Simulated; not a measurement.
# Timings for C2HGeO: HF and r²SCAN

C2HGeO has 5 atoms, and is taken here with a charge of −1 and with spin multiplicity 1. A run at the r²SCAN-D4/def2-SVPD level (109 basis functions) took 1.5 s, on 2 threads of an Arm Neoverse V1. Every run below took under ten seconds.

Neighbour distances: Ge–C 1.84 Å, C–O 1.21 Å, C–C 1.25 Å. No bond of normal length joins C2GeO and H, which come within 1.94 Å. Single points, computed with an electronic-structure code. Each run used 2 threads of an Arm Neoverse V1.
- r²SCAN-D4 (def2-SVPD, 109 functions; no search from other starts): 1.5 s; energy −2228.56171 hartree
- HF (STO-3G, 34 functions): 0.14 s; energy −2200.67892 hartree

No ratio is drawn from the two times, since the runs differ in settings.

The r²SCAN-D4/def2-SVPD run was launched with `dft run input.yaml --threads 2 --pin off --max-ram 4350MiB --events-out events.jsonl --progress --plain --runs-dir runs`.

Times are wall-clock times, each measured once on a shared host, where other jobs can slow it. The program was a development build of December 2026, and later builds may differ in speed. Unless noted, its times include a search for a lower state from other starts. Results belong to these settings; their convergence is not shown here.
